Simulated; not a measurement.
# CH4CuGaSi at 2 levels of theory: results, times and hardware

CH4CuGaSi has 8 atoms, and is taken here as neutral and with spin multiplicity 1. A run at the r²SCAN-D4/def2-SVP level (115 basis functions) finished in 1.6 s, on 2 threads of an Intel Xeon 6975P-C (Granite Rapids). Every run below took under ten seconds.

Neighbour distances include: Cu–Ga 3.12 Å, Ga–Si 2.60 Å, Cu–Si 2.67 Å, Cu–C 2.03 Å. No bond of normal length joins CH3CuGaSi and H, which come within 2.09 Å. Single points, run with an electronic-structure code. Hardware for each run: 2 threads of an Intel Xeon 6975P-C (Granite Rapids).
- r²SCAN-D4 (def2-SVP, 115 functions; no search from other starts): 1.6 s; energy −3894.63665 hartree, HOMO–LUMO gap 2.08 eV
- HF (STO-3G, 54 functions): 2.2 s; energy −3846.35157 hartree

No ratio is drawn from the two times, since the runs differ in settings.

The r²SCAN-D4/def2-SVP run was launched with `dft run input.yaml --threads 2 --pin off --max-ram 4350MiB --events-out events.jsonl --progress --plain --runs-dir runs`.

Each time is the wall time of a single run on a host shared with other jobs, which makes it rough. The times of the program are those of a development build of December 2026. Unless noted, its times include a search for a lower state from other starts. The results hold for the settings shown, and need not be converged.
